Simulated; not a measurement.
# The cost of calculations on CH10B8N

CH10B8N has 20 atoms, and is taken here as neutral and with spin multiplicity 2. A run at the PBE0-D4/def2-TZVP level (370 basis functions) took 68 s, on 6 threads of an Intel Xeon at 2.5 GHz. Every run below took under five minutes.

Neighbour distances include: B–N 1.57 to 1.60 Å, B–C 1.65 to 1.76 Å, B–B 1.72 to 1.93 Å, N–H 1.02 Å. Single points, run with an electronic-structure code. Settings: def2-TZVP (370 functions); unrestricted; no search from other starts. Hardware for each run: 6 threads of an Intel Xeon at 2.5 GHz.
- PBE-D4 (started from an earlier run): 18 s; energy −297.37708 hartree
- PBE0-D4: 68 s; energy −297.44166 hartree
- ωB97X-V (started from an earlier run): 3.1 min; energy −297.73624 hartree

No ratio to PBE-D4 is drawn for PBE0-D4 or ωB97X-V, because of different settings or a start from an earlier run.

The PBE0-D4 run was launched with `dft run in.yaml --threads 6 --pin off --events-out ev --progress --plain --max-ram 7833MiB`.

Each time is the wall time of a single run on a shared host, where other jobs can slow it. The program was a development build of December 2026, and later builds may differ in speed. The results hold for the settings shown, and need not be converged.
